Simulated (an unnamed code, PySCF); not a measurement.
# The cost of calculations on C3H8S2Si

C3H8S2Si (SMILES CC1(S[SiH3])CS1) has 14 atoms, and is taken here as neutral and with spin multiplicity 1. A run at the CCSD(T)/def2-SVP level (136 basis functions) finished in 17 s in the unnamed code, on 4 threads of an Arm Neoverse V1.

Neighbour distances include: Si–S 2.15 Å, C–S 1.81 to 1.82 Å, C–C 1.48 to 1.51 Å, Si–H 1.49 to 1.50 Å. Single points, run with the unnamed code. Each run used 4 threads of an Arm Neoverse V1.
- MP2 (def2-TZVPP, 331 functions; 18 frozen orbitals): 9.3 s; energy −1203.31659 hartree, correlation energy −0.99515 hartree
- CCSD(T) (def2-SVP, 136 functions; 18 frozen orbitals): 17 s; energy −1202.70349 hartree, correlation energy −0.88974 hartree

No cost ratio is given, since the runs differ in settings.

Another geometry was used too. Neighbour distances include: Si–S 2.16 Å, C–S 1.80 to 1.82 Å, C–C 1.48 to 1.50 Å, Si–H 1.45 to 1.46 Å. NMR calculation with field gradients, run with PySCF 2.14.0 (with in-house routines). Settings: pcSseg-1 (163 functions); density fitting; PBE0. Result: mean C shielding 145.2 ppm, mean H shielding 28.75 ppm, HOMO–LUMO gap 6.38 eV.

Neighbour distances include: Si–S 2.16 Å, C–S 1.80 to 1.82 Å, C–C 1.48 to 1.50 Å, Si–H 1.45 to 1.46 Å. Single point, run with the unnamed code. Settings: def2-SVP (136 functions); no search from other starts. r²SCAN-D4 took 2.0 s on 4 threads of an Arm Neoverse V1. Result: energy −1204.42625 hartree.

The CCSD(T)/def2-SVP run was launched with `dft run input.yaml --threads 4 --pin off --max-ram 7830MiB --events-out events.jsonl --progress --plain --runs-dir runs`.

Times are wall-clock times, each measured once on a host shared with other jobs, which makes it rough. The times of the unnamed code are those of a development build of December 2026. Unless noted, its times include a search for a lower state from other starts. Results belong to these settings; their convergence is not shown here.
